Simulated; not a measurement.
CH8GeOSi: results and run times by method

CH8GeOSi (SMILES [CH3][GeH]([OH])[SiH3]) has 12 atoms, and is taken here as neutral and with spin multiplicity 1. A run at the CCSD(T)/def2-TZVPP level (264 basis functions) needed 2.0 min, on 4 threads of an Intel Xeon Platinum 8488C (Sapphire Rapids). Every run below took under five minutes.

Neighbour distances include: Ge–Si 2.39 Å, Ge–O 1.80 Å, Ge–C 1.95 Å, Ge–H 1.54 Å. Single points, computed with an electronic-structure code. Each run used 4 threads of an Intel Xeon Platinum 8488C (Sapphire Rapids).

Method      Basis                       Energy (hartree)  Correlation energy (hartree)  HOMO–LUMO gap (eV)  Dipole (D)  Wall time  Notes
LDA         def2-TZVPP (264 functions)  −2479.43642       –                             5.24                –           1.1 s
BLYP-D4     def2-TZVPP (264 functions)  −2484.74601       –                             5.31                –           1.6 s
B97M-V      def2-TZVPP (264 functions)  −2484.24110       –                             5.89                –           5.0 s
r²SCAN-D4   def2-TZVPP (264 functions)  −2484.62688       –                             5.92                1.74        3.2 s      also forces
HSE06-D4    def2-TZVPP (264 functions)  −2484.20003       –                             6.69                –           2.8 s
PBE0-D4     def2-TZVPP (264 functions)  −2484.21315       –                             7.46                –           2.5 s
r²SCANh-D4  def2-TZVPP (264 functions)  −2484.61172       –                             6.69                –           3.4 s
B2PLYP      def2-TZVPP (264 functions)  −2484.14254       –                             –                   –           4.2 s      16 frozen orbitals
MP2         def2-QZVPP (513 functions)  −2482.95068       −1.11694                      –                   –           19 s       16 frozen orbitals
RPA@PBE     def2-TZVPP (264 functions)  −2483.06633       −1.35720                      –                   –           5.5 s      16 frozen orbitals
CCSD(T)     def2-TZVPP (264 functions)  −2482.66397       −0.88686                      –                   –           2.0 min    16 frozen orbitals

On like hardware and at like settings, B2PLYP/def2-TZVPP took about 4.0 times as long as LDA/def2-TZVPP, RPA@PBE/def2-TZVPP about 5.2 times and CCSD(T)/def2-TZVPP about 110 times. No ratio to LDA/def2-TZVPP is drawn for r²SCAN-D4/def2-TZVPP or MP2/def2-QZVPP, since the runs differ in settings.

The CCSD(T)/def2-TZVPP run was launched with:
    dft run in.yaml --threads 4 --pin off --events-out ev --progress --plain --max-ram 10444MiB

Times are wall-clock times, each measured once on a shared host, where other jobs can slow it. The program was a development build of December 2026, and later builds may differ in speed. Unless noted, its times include a search for a lower state from other starts. Results belong to these settings; their convergence is not shown here.
